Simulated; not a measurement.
# Timings for Mg8In16S31: r²SCAN and HSE06

The system is a supercell of composition Mg8In16S31. A run at the HSE06 level (55 atoms, 1×1×1 shifted k mesh) finished in 32 s, on one NVIDIA H100 GPU and 4 threads of an AMD EPYC 7R13 (Zen 3). Every run below took under a minute.

Cell: 55 atoms, edges of 10.759 Å, angles of 90°, 22.64 Å³ per atom. Single points with forces, populations and analysis of states, computed with an electronic-structure code. Settings: a 1×1×1 shifted k mesh; no spin polarisation; symmetry off. Hardware for each run: one NVIDIA H100 GPU and 4 threads of an AMD EPYC 7R13 (Zen 3).

| Method | Basis | Gap (eV) | Largest force (eV/Å) | Wall time |
| --- | --- | --- | --- | --- |
| r²SCAN | PAW, 500 eV | 2.26 | 0.156 | 7.8 s |
| HSE06 | PAW, 420 eV | 2.71 | 0.136 | 32 s |

No cost ratio is given, since the runs differ in settings.

The HSE06 run was launched with `dft run in.yaml --threads 4 --pin off --max-ram 42750MiB --runs-dir r --events-out ev --progress --plain --backend cuda --devices 0, --max-vram 37GiB`.

Times are wall-clock times, each measured once on a shared host, where other jobs can slow it. Other jobs may have used the GPU too. The program was a development build of December 2026, and later builds may differ in speed. Gaps lie between the cell's highest filled and lowest empty level on the k mesh. The results hold for the settings shown, and need not be converged.
